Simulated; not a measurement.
# How long does CCSDT(Q) take for GaHF?

GaHF has 3 atoms, and is taken here with a charge of +1 and with spin multiplicity 1. A run at the CCSDT(Q)/cc-pVDZ level (46 basis functions) finished in 3.3 s, on 1 thread of an Arm Neoverse V1.

Neighbour distances: Ga–F 1.77 Å, Ga–H 1.61 Å. Single points, computed with an electronic-structure code. Each run used 1 thread of an Arm Neoverse V1.

| Method | Basis | Energy (hartree) | Correlation energy (hartree) | HOMO–LUMO gap (eV) | Wall time | Notes |
| --- | --- | --- | --- | --- | --- | --- |
| PBE | cc-pVDZ (46 functions) | −2024.54765 | – | 3.24 | 0.60 s |  |
| r²SCAN | cc-pVDZ (46 functions) | −2024.87351 | – | – | 1.8 s | also forces |
| HF | cc-pVDZ (46 functions) | −2022.92325 | – | – | 0.93 s | unrestricted |
| B3LYP | cc-pVDZ (46 functions) | −2024.97999 | – | – | 0.96 s |  |
| r²SCANh | cc-pVDZ (46 functions) | −2024.85568 | – | – | 1.9 s |  |
| ωB97X-V | cc-pVDZ (46 functions) | −2024.71575 | – | – | 3.4 s |  |
| B2PLYP | cc-pVDZ (46 functions) | −2024.44865 | – | – | 1.4 s | 15 frozen orbitals |
| MP2 | cc-pVDZ (46 functions) | −2038.28438 | −0.24726 | – | 0.90 s | 15 frozen orbitals; unrestricted; scalar-relativistic |
| RPA@PBE | cc-pVDZ (46 functions) | −2023.27808 | −0.39631 | – | 1.1 s | 15 frozen orbitals |
| FIC-NEVPT4(SD)(2,3) | 6-31G (40 functions) | −2022.78038 | – | – | 1.3 s | frozen core; no search from other starts |
| BCCD | cc-pVDZ (46 functions) | −2023.17786 | −0.25461 | – | 0.66 s | 15 frozen orbitals |
| BCCD(T) | cc-pVDZ (46 functions) | −2023.18549 | −0.26223 | – | 0.69 s | 15 frozen orbitals |
| CCSDT(Q) | cc-pVDZ (46 functions) | −2023.18667 | −0.26341 | – | 3.3 s | 15 frozen orbitals |

On like hardware and at like settings, B2PLYP/cc-pVDZ took about 0.76 times as long as r²SCANh/cc-pVDZ, RPA@PBE/cc-pVDZ about 0.58 times and CCSDT(Q)/cc-pVDZ about 1.8 times. A ratio under one can come from fewer iterations or a quieter host. No ratio to r²SCANh/cc-pVDZ is drawn for the other higher levels, because of different settings or a very short run.

Neighbour distances: Ga–F 1.77 Å, Ga–H 1.61 Å. Single points, run with an electronic-structure code.

| Method | Basis | Energy (hartree) | HOMO–LUMO gap (eV) | Wall time | Hardware | Notes |
| --- | --- | --- | --- | --- | --- | --- |
| PBE | def2-TZVPP (93 functions) | −2024.62597 | 3.32 | 4.5 s | 1 thread, Arm Neoverse V1 |  |
| full CI | STO-3G (24 functions) | −1999.40908 | – | 11 s | 1 thread, Arm Neoverse N1 | 10 frozen orbitals |

No ratio is drawn from the two times, since the runs differ in hardware and settings.

The CCSDT(Q)/cc-pVDZ run was launched with `dft run in.yaml --threads 1 --pin off --events-out ev --progress --plain --max-ram 2393MiB`.

Times are wall-clock times, each measured once on a host shared with other jobs, which makes it rough. The times of the program are those of a development build of December 2026. Unless noted, its times include a search for a lower state from other starts. Results belong to these settings; their convergence is not shown here.
